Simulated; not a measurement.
# What PBE and r²SCAN cost for LiY3

The system is a crystal of composition LiY3. A relaxation of cell and atoms at the r²SCAN level (4 atoms, 6×6×6 k mesh) took 37 s, on 2 threads of an Arm Neoverse V1. Every run below took under a minute.

Starting cell: 4 atoms, space group I4/mmm, edges of 6.291 Å, angles of 135.8°, 135.8° and 64.3°, 29.85 Å³ per atom. Relaxations of cell and atoms, run with an electronic-structure code. Settings: no spin polarisation.

| Method | Basis | k mesh | Relaxed volume (Å³/atom) | Gap (eV) | Wall time | Hardware | Notes |
| --- | --- | --- | --- | --- | --- | --- | --- |
| BLYP | PAW, 420 eV | 6×6×6 | 30.64 | none | 15 s | 2 threads, Arm Neoverse V1 | also fields on a grid |
| PBE | PAW, 420 eV | 6×6×6 | 29.90 | none | 12 s | 2 threads, Arm Neoverse V1 | also fields on a grid |
| r²SCAN | PAW, 500 eV | 6×6×6 | 30.42 | none | 37 s | 2 threads, Arm Neoverse V1 |  |
| r²SCAN | PAW, 500 eV | 8×8×8 | 30.40 | none | 50 s | 2 threads, Arm Neoverse V2 | also fields on a grid |

No ratio to PBE is drawn for r²SCAN (6×6×6 mesh) or r²SCAN (8×8×8 mesh), since the runs differ in hardware or settings.

The r²SCAN (6×6×6 mesh) run was launched with `dft run input.yaml --threads 2 --pin off --max-ram 5632MiB --backend cpu --events-out ev --progress --plain --runs-dir out`.

Each time is the wall time of a single run on a shared host, where other jobs can slow it. The program was a development build of December 2026, and later builds may differ in speed. The results hold for the settings shown, and need not be converged.
